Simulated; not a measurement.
# HfTiO4 at 4 levels of theory: results, times and hardware

The system is a crystal of composition HfTiO4. A run at the HSE06 level (12 atoms, 4×4×2 k mesh) finished in 81 s, on one NVIDIA H100 GPU and 2 threads of an AMD EPYC 7R13 (Zen 3). Every run below took under five minutes.

Cell: 12 atoms, space group C2/m, edges of 5.743, 5.743 and 7.763 Å, angles of 109.8°, 109.8° and 39.6°, 12.68 Å³ per atom. Single points with forces, stress and bands on a path, computed with an electronic-structure code. Settings: no spin polarisation. Each run used one NVIDIA H100 GPU and 2 threads of an AMD EPYC 7R13 (Zen 3).

| Method | Basis | k mesh | Gap (eV) | Pressure (GPa) | Largest force (eV/Å) | Wall time | Notes |
| --- | --- | --- | --- | --- | --- | --- | --- |
| PBE | PAW, 420 eV | 8×8×4 | 2.82 | 4.5 | 0.106 | 13 s |  |
| r²SCAN | PAW, 500 eV | 8×8×4 | 3.22 | 0.0 | 0.005 | 20 s |  |
| HSE06 | PAW, 420 eV | 4×4×2 | 4.40 | −1.0 | 0.247 | 81 s | also fields on a grid |
| PBE0 | PAW, 420 eV | 4×4×2 | 5.15 | −1.0 | 0.256 | 81 s |  |

No ratio to PBE is drawn for r²SCAN, HSE06 or PBE0, since the runs differ in settings.

Starting cell: 12 atoms, space group C2/m, edges of 5.795, 5.795 and 7.813 Å, angles of 109.8°, 109.8° and 39.5°, 12.98 Å³ per atom. Relaxation of cell and atoms, run with an electronic-structure code. Further output: fields on a grid. Settings: plane waves to 500 eV with PAW; a 6×6×4 k mesh; no spin polarisation. r²SCAN took 38 s on one NVIDIA H100 GPU and 2 threads of an AMD EPYC 7R13 (Zen 3). Result: relaxed volume 12.68 Å³/atom, gap 3.22 eV.

Each time is the wall time of a single run on a shared host, where other jobs can slow it. Other jobs may have used the GPU too. The times of the program are those of a development build of December 2026. Gaps are read on the k mesh, which can miss the band edges. Results belong to these settings; their convergence is not shown here.
